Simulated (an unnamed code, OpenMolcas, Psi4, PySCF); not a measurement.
# The cost of calculations on SnH2F

SnH2F has 4 atoms, and is taken here with a charge of +1 and with spin multiplicity 1. A run at the CCSD(T)/def2-TZVPP level (109 basis functions) needed 40 s in the unnamed code, on 1 thread of an Arm Neoverse V1.

Neighbour distances: Sn–F 1.93 Å, Sn–H 1.73 Å. Single points, run with the unnamed code.

| Method | Basis | Energy (hartree) | Correlation energy (hartree) | Wall time | Hardware | Notes |
| --- | --- | --- | --- | --- | --- | --- |
| PBE | STO-3G (34 functions) | −6063.94910 | – | 1.6 s | 1 thread, Arm Neoverse V2 |  |
| revPBE | STO-3G (34 functions) | −6064.29069 | – | 1.6 s | 1 thread, Arm Neoverse V2 |  |
| r²SCAN | STO-3G (34 functions) | −6064.81477 | – | 4.2 s | 1 thread, Arm Neoverse V2 |  |
| HF | STO-3G (34 functions) | −6062.24390 | – | 0.44 s | 1 thread, Arm Neoverse V2 |  |
| HSE06 | STO-3G (34 functions) | −6064.30623 | – | 1.8 s | 1 thread, Arm Neoverse V2 |  |
| PBE0 | STO-3G (34 functions) | −6064.28815 | – | 1.5 s | 1 thread, Arm Neoverse V2 |  |
| ωB97M-V | STO-3G (34 functions) | −6064.76207 | – | 19 s | 1 thread, Arm Neoverse V2 |  |
| B2PLYP | STO-3G (34 functions) | −6064.07404 | – | 2.1 s | 1 thread, Arm Neoverse V2 | 19 frozen orbitals |
| MP2 | STO-3G (34 functions) | −6062.31250 | −0.06860 | 0.50 s | 1 thread, Arm Neoverse V2 | 19 frozen orbitals |
| RPA@PBE | STO-3G (34 functions) | −6062.40110 | −0.19552 | 2.2 s | 1 thread, Arm Neoverse V2 | 19 frozen orbitals |
| CCSD(T) | STO-3G (34 functions) | −6062.34899 | −0.10509 | 0.56 s | 1 thread, Arm Neoverse V2 | 19 frozen orbitals |
| CCSD(T) | def2-TZVPP (109 functions) | −314.24620 | −0.58036 | 40 s | 1 thread, Arm Neoverse V1 | 5 frozen orbitals; core potential |
| CCSDT | STO-3G (34 functions) | −6062.35064 | −0.10674 | 0.80 s | 1 thread, Arm Neoverse V2 | 19 frozen orbitals |
| CCSDT(Q) | STO-3G (34 functions) | −6062.35250 | −0.10859 | 0.84 s | 1 thread, Arm Neoverse V2 | 19 frozen orbitals |
| CCSDTQ | STO-3G (34 functions) | −6062.35099 | −0.10709 | 14 s | 1 thread, Arm Neoverse V2 | 19 frozen orbitals |
| full CI | STO-3G (34 functions) | −6062.35087 | – | 7.5 s | 1 thread, Arm Neoverse V2 | 19 frozen orbitals |

At the same numerical settings on the same kind of machine, B2PLYP/STO-3G took about 1.4 times as long as PBE/STO-3G, RPA@PBE/STO-3G about 1.4 times and full CI/STO-3G about 4.8 times. No ratio to PBE/STO-3G is drawn for some of the others, because of different hardware or settings or a very short run. CCSDTQ/STO-3G lies 2.00 millihartree below CCSD(T)/STO-3G.

The geometry is the same as above. Single points, run with Psi4 1.11. Settings: def2-TZVPP (109 functions); core potential.

| Method | Energy (hartree) | Correlation energy (hartree) | HOMO–LUMO gap (eV) | Notes |
| --- | --- | --- | --- | --- |
| PBE | −314.94598 | – | 2.45 |  |
| r²SCAN | −315.07813 | – | 2.88 | also forces |
| HF | −313.66583 | – | 10.93 | also forces |
| ωB97M-V | −314.95963 | – | 8.94 |  |
| B2PLYP | −314.77654 | – | – | 5 frozen orbitals |
| MP2 | −314.22339 | −0.55756 | – | 5 frozen orbitals |
| MP3 | −314.21585 | −0.55002 | – | 5 frozen orbitals |

The geometry is the same as above. Single points, computed with OpenMolcas 26.06. Settings: def2-TZVPP (109 functions); core potential. Each run used 1 thread of an Intel Xeon Platinum 8259CL (Cascade Lake).

| Method | Energy (hartree) | Correlation energy (hartree) | HOMO–LUMO gap (eV) | Notes |
| --- | --- | --- | --- | --- |
| PBE | −314.94598 | – | 2.45 |  |
| r²SCAN | −315.07791 | – | 2.88 |  |
| HF | −313.66583 | – | 10.93 |  |
| PBE0 | −314.94662 | – | 4.69 |  |
| B2PLYP | −314.77653 | – | – | 5 frozen orbitals |
| MP2 | −314.22339 | −0.55756 | – | 5 frozen orbitals |

The geometry is the same as above. Single points, run with PySCF 2.14.0. Settings: STO-6G (34 functions).

| Method | Energy (hartree) | Correlation energy (hartree) | HOMO–LUMO gap (eV) | Notes |
| --- | --- | --- | --- | --- |
| PBE | −6096.08413 | – | 1.71 |  |
| r²SCAN | −6096.92745 | – | 2.09 |  |
| B3LYP | −6096.75150 | – | 3.78 |  |
| B2PLYP | −6096.13099 | – | – | 19 frozen orbitals |
| MP2 | −6094.27852 | −0.06745 | – | 19 frozen orbitals |
| CISD | −6094.30299 | −0.09192 | – | 19 frozen orbitals |
| CCSD(T) | −6094.31469 | −0.10362 | – | 19 frozen orbitals |
| CCSDT | −6094.31629 | −0.10521 | – | 19 frozen orbitals |

CCSDT lies 1.60 millihartree below CCSD(T).

The CCSD(T)/def2-TZVPP run was launched with `dft run molecule.yaml --threads 1 --pin off --max-ram 3480MiB --events-out events.jsonl --progress --plain --runs-dir runs`.

Times are wall-clock times, each measured once on a shared host, where other jobs can slow it. The times of the unnamed code are those of a development build of December 2026. Unless noted, its times include a search for a lower state from other starts. Results belong to these settings; their convergence is not shown here.
